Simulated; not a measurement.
The cost of calculations on Bi7

Bi7 has 7 atoms, and is taken here with a charge of −1 and with spin multiplicity 1. A run at the RPA@PBE/def2-SVPD level (224 basis functions) finished in 19 s, on 4 threads of an Intel Xeon Platinum 8259CL (Cascade Lake), building on an earlier run. Every run below took under a minute.

Neighbour distances: Bi–Bi 2.96 to 3.15 Å. Single points, computed with an electronic-structure code. Settings: no search from other starts; core potential; started from an earlier run. Each run used 4 threads of an Intel Xeon Platinum 8259CL (Cascade Lake).

Method     Basis                      Energy (hartree)  Correlation energy (hartree)  HOMO–LUMO gap (eV)  Wall time  Notes
LDA        def2-SVP (182 functions)   −1500.95727       –                             1.25                1.9 s
PBE-D4     def2-SVP (182 functions)   −1503.06171       –                             1.28                4.2 s      also forces
r²SCAN-D4  def2-SVP (182 functions)   −1503.53320       –                             1.43                8.0 s
BHLYP-D4   def2-SVP (182 functions)   −1502.03588       –                             3.42                9.0 s
PBE0-D4    def2-SVP (182 functions)   −1502.86997       –                             2.34                11 s
PBE-QIDH   def2-SVP (182 functions)   −1500.47961       –                             –                   13 s       28 frozen orbitals
MP2        def2-SVPD (224 functions)  −1496.08606       −0.89119                      –                   13 s       28 frozen orbitals
RPA@PBE    def2-SVPD (224 functions)  −1496.37431       −1.27449                      –                   19 s       28 frozen orbitals

No ratio to PBE-D4/def2-SVP is drawn for the higher levels, since the runs differ in settings.

The RPA@PBE/def2-SVPD run was launched with:
    dft run in.yaml --threads 4 --pin off --events-out ev --progress --plain --max-ram 4787MiB

Times are wall-clock times, each measured once on a shared host, where other jobs can slow it. The times of the program are those of a development build of December 2026. The results hold for the settings shown, and need not be converged.
